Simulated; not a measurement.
# B24O35Cl: results and run times by method

The system is a supercell of composition B24O35Cl with a charge of +1 per cell. A run at the HSE06 level (60 atoms, 1×1×1 shifted k mesh) needed 36 s, on 8 threads of an Intel Xeon Platinum 8375C (Ice Lake), building on an earlier run.

Cell: 60 atoms, edges of 11.257, 11.257 and 9.429 Å, angles of 131.3°, 131.3° and 84°, 9.13 Å³ per atom. Single points with forces, computed with an electronic-structure code. Settings: no spin polarisation. Each run used 8 threads of an Intel Xeon Platinum 8375C (Ice Lake).
- PBEsol (plane waves to 420 eV with PAW (an earlier set); 2×2×2 shifted mesh; started from an earlier run; also populations and analysis of states): 10 s; gap 5.90 eV, largest force 0.060 eV/Å
- r²SCAN (plane waves to 500 eV with PAW (an earlier set); 1×1×1 shifted mesh): 6.7 s; gap 6.77 eV, largest force 0.300 eV/Å
- HSE06 (plane waves to 420 eV with PAW (an earlier set); 1×1×1 shifted mesh; started from an earlier run; also populations and analysis of states): 36 s; gap 7.92 eV, largest force 0.465 eV/Å

No ratio to PBEsol is drawn for r²SCAN or HSE06, since the runs differ in settings.

The HSE06 run was launched with `dft run input.yaml --threads 8 --pin off --max-ram 19783MiB --backend cpu --events-out ev --progress --plain --runs-dir out`.

Each time is the wall time of a single run on a shared host, where other jobs can slow it. The times of the program are those of a development build of December 2026. Gaps lie between the cell's highest filled and lowest empty level on the k mesh. The 1×1×1 and 2×2×2 meshes are coarse, and a denser one would cost more. The results hold for the settings shown, and need not be converged.
